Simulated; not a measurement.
# How long does CCSD(T) take for C8H19N?

C8H19N (SMILES CCCCNCCCC) has 28 atoms, and is taken here as neutral and with spin multiplicity 1. A run at the CCSD(T)/def2-TZVPP level (545 basis functions) needed 99 s, on one NVIDIA H100 GPU and 4 threads of an AMD EPYC 7R13 (Zen 3).

Neighbour distances: C–N 1.45 Å, C–C 1.52 to 1.53 Å, N–H 1.01 Å, C–H 1.09 to 1.10 Å. Single points, computed with an electronic-structure code. Each one ran with one NVIDIA H100 GPU and 4 threads of an AMD EPYC 7R13 (Zen 3).

| Method | Basis | Energy (hartree) | Correlation energy (hartree) | HOMO–LUMO gap (eV) | Dipole (D) | Wall time | Notes |
| --- | --- | --- | --- | --- | --- | --- | --- |
| LDA | def2-TZVPP (545 functions) | −367.71952 | – | 5.11 | – | 4.4 s |  |
| revPBE-D4 | def2-TZVPP (545 functions) | −371.12762 | – | 5.22 | – | 3.1 s |  |
| B97M-V | def2-TZVPP (545 functions) | −371.18452 | – | 5.79 | – | 6.5 s |  |
| r²SCAN-D4 | def2-TZVPP (545 functions) | −370.95278 | – | 6.15 | 0.91 | 4.8 s | also forces |
| HSE06-D4 | def2-TZVPP (545 functions) | −370.71871 | – | 6.59 | – | 8.5 s |  |
| LC-ωPBE | def2-TZVPP (545 functions) | −370.96416 | – | 12.16 | – | 7.0 s |  |
| PBE0-D4 | def2-TZVPP (545 functions) | −370.74358 | – | 7.37 | – | 4.5 s |  |
| B2PLYP | def2-TZVPP (545 functions) | −370.82591 | – | – | – | 7.0 s | 9 frozen orbitals |
| MP2 | def2-QZVPP (1083 functions) | −370.33129 | −1.72271 | – | – | 17 s | 9 frozen orbitals |
| RPA@PBE | def2-TZVPP (545 functions) | −371.22299 | −2.71678 | – | – | 6.5 s | 9 frozen orbitals |
| CCSD(T) | def2-TZVPP (545 functions) | −370.37529 | −1.78424 | – | – | 99 s | 9 frozen orbitals |

No ratio to LDA/def2-TZVPP is drawn for the higher levels, because of different settings or a GPU on a shared host.

The CCSD(T)/def2-TZVPP run was launched with `dft run in.yaml --threads 4 --pin off --events-out ev --progress --plain --max-ram 66560MiB --backend cuda --devices 0, --max-vram 37GiB`.

Each time is the wall time of a single run on a shared host, where other jobs can slow it. Other jobs may have used the GPU too. The times of the program are those of a development build of December 2026. Unless noted, its times include a search for a lower state from other starts. The results hold for the settings shown, and need not be converged.
